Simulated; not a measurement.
# BGeHO: results and run times by method

BGeHO has 4 atoms, and is taken here as neutral and with spin multiplicity 3, which need not be its ground state. A run at the CCSDT(Q)/cc-pVTZ level (117 basis functions) needed 56 s, on one NVIDIA H100 GPU and 2 threads of an AMD EPYC 7R13 (Zen 3).

Neighbour distances: Ge–O 1.87 Å, B–O 1.25 Å, B–H 1.19 Å. Single points, run with an electronic-structure code. Settings: cc-pVTZ (117 functions); unrestricted.

| Method | Energy (hartree) | Correlation energy (hartree) | Dipole (D) | Wall time | Hardware | Notes |
| --- | --- | --- | --- | --- | --- | --- |
| PBE | −2177.27842 | – | – | 1.6 s | 1 × NVIDIA H100 + 2 threads, AMD EPYC 7R13 (Zen 3) |  |
| B97M-V | −2177.30191 | – | – | 2.6 s | 1 × NVIDIA H100 + 2 threads, AMD EPYC 7R13 (Zen 3) |  |
| r²SCAN | −2177.64594 | – | 1.70 | 1.7 s | 1 × NVIDIA H100 + 2 threads, AMD EPYC 7R13 (Zen 3) | also forces |
| HF | −2175.53734 | – | – | 13 s | 1 thread, AMD EPYC 7R13 (Zen 3) |  |
| B3LYP | −2177.76178 | – | – | 1.5 s | 1 × NVIDIA H100 + 2 threads, AMD EPYC 7R13 (Zen 3) |  |
| PBE0 | −2177.32403 | – | 1.68 | 1.4 s | 1 × NVIDIA H100 + 2 threads, AMD EPYC 7R13 (Zen 3) | also forces |
| ωB97M-V | −2177.55294 | – | 2.15 | 2.9 s | 1 × NVIDIA H100 + 2 threads, AMD EPYC 7R13 (Zen 3) | also forces |
| B2PLYP | −2177.22112 | – | – | 2.0 s | 1 × NVIDIA H100 + 2 threads, AMD EPYC 7R13 (Zen 3) | 16 frozen orbitals |
| RPA@PBE | −2176.16158 | −0.67550 | – | 1.8 s | 1 × NVIDIA H100 + 2 threads, AMD EPYC 7R13 (Zen 3) | 16 frozen orbitals |
| CCSDT(Q) | −2175.96986 | −0.43248 | – | 56 s | 1 × NVIDIA H100 + 2 threads, AMD EPYC 7R13 (Zen 3) | 16 frozen orbitals |

No ratio to PBE is drawn for the higher levels, because of different settings or searches for a lower state. The T1 diagnostic reaches 0.097, so coupled cluster is less dependable here than usual.

The CCSDT(Q) run was launched with `dft run in.yaml --threads 2 --pin off --events-out ev --progress --plain --max-ram 23808MiB --backend cuda --devices 0, --max-vram 18GiB`.

Times are wall-clock times, each measured once on a shared host, where other jobs can slow it. Other jobs may have used the GPU too. The times of the program are those of a development build of December 2026. Unless noted, its times include a search for a lower state from other starts. The results hold for the settings shown, and need not be converged.
